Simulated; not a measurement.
# What PBE and CCSD(T) cost for C2H10N2O2Zr

C2H10N2O2Zr has 17 atoms, and is taken here as neutral and with spin multiplicity 1. A run at the CCSD(T)/def2-SVP level (165 basis functions) needed 3.8 min, on 4 threads of an AMD EPYC 7571, building on an earlier run. Every run below took under five minutes.

Neighbour distances include: Zr–O 1.94 Å, Zr–N 2.06 Å, C–O 1.39 Å, N–H 1.02 Å. Single points, run with an electronic-structure code. Settings: no search from other starts; core potential; started from an earlier run. Each run used 4 threads of an AMD EPYC 7571.

| Method | Basis | Energy (hartree) | Correlation energy (hartree) | HOMO–LUMO gap (eV) | Dipole (D) | Wall time | Notes |
| --- | --- | --- | --- | --- | --- | --- | --- |
| PBE-D4 | def2-TZVP (286 functions) | −389.19167 | – | 4.37 | – | 7.5 s |  |
| B97M-V | def2-TZVP (286 functions) | −389.51400 | – | 4.89 | – | 31 s |  |
| r²SCAN-D4 | def2-TZVP (286 functions) | −389.41272 | – | 4.91 | – | 13 s |  |
| CAM-B3LYP-D4 | def2-TZVP (286 functions) | −389.40296 | – | 8.66 | – | 14 s |  |
| PBE0-D4 | def2-TZVP (286 functions) | −389.17547 | – | 6.56 | 0.14 | 19 s | also forces |
| ωB97M-V | def2-TZVP (286 functions) | −389.34359 | – | 9.96 | – | 33 s |  |
| MP2 | def2-TZVP (286 functions) | −388.59648 | −1.55317 | – | – | 15 s | 6 frozen orbitals |
| RPA@PBE | def2-TZVP (286 functions) | −389.36485 | −2.42303 | – | – | 24 s | 6 frozen orbitals |
| CCSD(T) | def2-SVP (165 functions) | −387.98723 | −1.34892 | – | – | 3.8 min | 6 frozen orbitals |

No ratio to PBE-D4/def2-TZVP is drawn for the higher levels, because of different settings or a start from an earlier run.

The CCSD(T)/def2-SVP run was launched with `dft run in.yaml --threads 4 --pin off --events-out ev --progress --plain --max-ram 4787MiB`.

Times are wall-clock times, each measured once on a shared host, where other jobs can slow it. The times of the program are those of a development build of December 2026. Results belong to these settings; their convergence is not shown here.
